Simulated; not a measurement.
# How long does CCSD(T) take for BNH4OCl2?

BNH4OCl2 has 9 atoms, and is taken here as neutral and with spin multiplicity 1. A run at the CCSD(T)/def2-TZVPP level (233 basis functions) needed 2.2 min, on 4 threads of an Arm Neoverse V1. Every run below took under five minutes.

Neighbour distances include: B–Cl 1.86 Å, B–O 1.40 Å, B–N 1.61 Å, O–H 0.96 Å. The geometry need not be a minimum. Single points, run with an electronic-structure code. Each run used 4 threads of an Arm Neoverse V1.

| Method | Basis | Energy (hartree) | Correlation energy (hartree) | HOMO–LUMO gap (eV) | Wall time | Notes |
| --- | --- | --- | --- | --- | --- | --- |
| BLYP-D4 | def2-TZVPP (233 functions) | −1077.85401 | – | – | 2.1 s |  |
| PBE-D4 | def2-TZVPP (233 functions) | −1077.33846 | – | – | 1.9 s |  |
| B97M-V | def2-TZVPP (233 functions) | −1077.63764 | – | – | 8.5 s |  |
| r²SCAN-D4 | def2-TZVPP (233 functions) | −1077.75669 | – | – | 4.1 s |  |
| HF | STO-3G (37 functions) | −1063.60410 | – | – | 0.15 s |  |
| B3LYP-D4 | def2-TZVPP (233 functions) | −1077.94288 | – | – | 3.3 s |  |
| PBE0-D4 | def2-TZVPP (233 functions) | −1077.42407 | – | 7.66 | 3.6 s |  |
| ωB97M-V | def2-TZVPP (233 functions) | −1077.79761 | – | – | 9.0 s |  |
| PBE-QIDH | def2-TZVPP (233 functions) | −1077.23548 | – | – | 6.0 s | 13 frozen orbitals |
| MP2 | def2-QZVPP (431 functions) | −1076.65652 | −1.04075 | – | 29 s | 13 frozen orbitals |
| RPA@PBE | def2-TZVPP (233 functions) | −1077.05232 | −1.52233 | – | 5.5 s | 13 frozen orbitals |
| CCSD(T) | def2-TZVPP (233 functions) | −1076.62337 | −1.04014 | – | 2.2 min | 13 frozen orbitals |

With matching settings and hardware, PBE-QIDH/def2-TZVPP took about 3.2 times as long as PBE-D4/def2-TZVPP, RPA@PBE/def2-TZVPP about 3.0 times and CCSD(T)/def2-TZVPP about 70 times. No ratio to PBE-D4/def2-TZVPP is drawn for MP2/def2-QZVPP, since the runs differ in settings.

The CCSD(T)/def2-TZVPP run was launched with `dft run in.yaml --threads 4 --pin off --events-out ev --progress --plain --max-ram 9574MiB`.

Each time is the wall time of a single run on a shared host, where other jobs can slow it. The times of the program are those of a development build of December 2026. Unless noted, its times include a search for a lower state from other starts. Results belong to these settings; their convergence is not shown here.
